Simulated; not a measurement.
# Ta18N18O: results and run times by method

The system is a supercell of composition Ta18N18O. A run at the r²SCAN level (37 atoms, 2×2×3 k mesh) took 5.2 s, on 8 threads of an AMD EPYC 9R45 (Zen 5).

Cell: 37 atoms, edges of 8.969, 8.969 and 5.792 Å, angles of 90°, 90° and 120°, 10.91 Å³ per atom. Single points with forces, run with an electronic-structure code. Settings: no spin polarisation. Each one ran with 8 threads of an AMD EPYC 9R45 (Zen 5).

| Method | Basis | k mesh | Gap (eV) | Largest force (eV/Å) | Wall time |
| --- | --- | --- | --- | --- | --- |
| PBEsol | PAW (an earlier set), 420 eV | 3×3×4 | none | 0.132 | 5.9 s |
| r²SCAN | PAW (an earlier set), 500 eV | 2×2×3 | 0.14 | 0.084 | 5.2 s |

No cost ratio is given, since the runs differ in settings.

The r²SCAN run was launched with `dft run input.yaml --threads 8 --pin off --max-ram 18841MiB --backend cpu --events-out ev --progress --plain --runs-dir out`.

Each time is the wall time of a single run on a host shared with other jobs, which makes it rough. The times of the program are those of a development build of December 2026. Gaps lie between the cell's highest filled and lowest empty level on the k mesh. Results belong to these settings; their convergence is not shown here.
